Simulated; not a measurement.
# What r²SCAN and HSE06 cost for B12P13

The system is a supercell of composition B12P13. A run at the HSE06 level (25 atoms, 1×1×1 shifted k mesh) took 6.8 s, on one NVIDIA H100 GPU and 4 threads of an AMD EPYC 7R13 (Zen 3).

Cell: 25 atoms, edges of 6.393, 6.393 and 9.589 Å, angles of 60°, 11.08 Å³ per atom. Single points with forces, populations and analysis of states, computed with an electronic-structure code. Settings: a 1×1×1 shifted k mesh; spin-polarised; symmetry off.
- r²SCAN (plane waves to 500 eV with PAW): 16 s on 4 threads of an AMD EPYC 7R13 (Zen 3); gap 0.75 eV, largest force 0.329 eV/Å, net moment 1.00 μB
- HSE06 (plane waves to 420 eV with PAW): 6.8 s on one NVIDIA H100 GPU and 4 threads of an AMD EPYC 7R13 (Zen 3); largest force 0.360 eV/Å

No cost ratio is given, since the runs differ in hardware and settings. At one k point in this cell, the results of HSE06 may be off.

The HSE06 run was launched with `dft run in.yaml --threads 4 --pin off --max-ram 42750MiB --runs-dir r --events-out ev --progress --plain --backend cuda --devices 0, --max-vram 37GiB`.

Each time is the wall time of a single run on a host shared with other jobs, which makes it rough. Other jobs may have used the GPU too. The times of the program are those of a development build of December 2026. With spin, its times can include a search for a lower state. Gaps lie between the cell's highest filled and lowest empty level on the k mesh. The 1×1×1 mesh is coarse, and a denser one would cost more. The results hold for the settings shown, and need not be converged.
